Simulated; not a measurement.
# Timings for C2H4FNO: PBE0 and B3LYP

C2H4FNO has 9 atoms, and is taken here as neutral and with spin multiplicity 1. A geometry optimisation at the B3LYP-D4/def2-SVP level (90 basis functions) took 12 s, on 2 threads of an Intel Xeon Platinum 8488C (Sapphire Rapids). Every run below took under a minute.

Neighbour distances at the start include: C–F 1.36 Å, C–O 1.33 to 1.42 Å, C–N 1.28 Å, N–H 1.06 Å. Geometry optimisations, run with an electronic-structure code. Settings: def2-SVP (90 functions).
- B3LYP-D4: 12 s on 2 threads of an Intel Xeon Platinum 8488C (Sapphire Rapids); energy −308.19241 hartree, dipole 3.91 D
- PBE0-D4 (unrestricted): 13 s on 2 threads of an AMD EPYC 9R14 (Zen 4); energy −307.86198 hartree, dipole 3.93 D

No cost ratio is given, since the runs differ in hardware and settings.

The B3LYP-D4 run was launched with `dft run input.yaml --threads 2 --pin off --max-ram 3072MiB --backend cpu --events-out ev --progress --plain --runs-dir out`.

Times are wall-clock times, each measured once on a shared host, where other jobs can slow it. The times of the program are those of a development build of December 2026. Unless noted, its times include a search for a lower state from other starts. The results hold for the settings shown, and need not be converged.
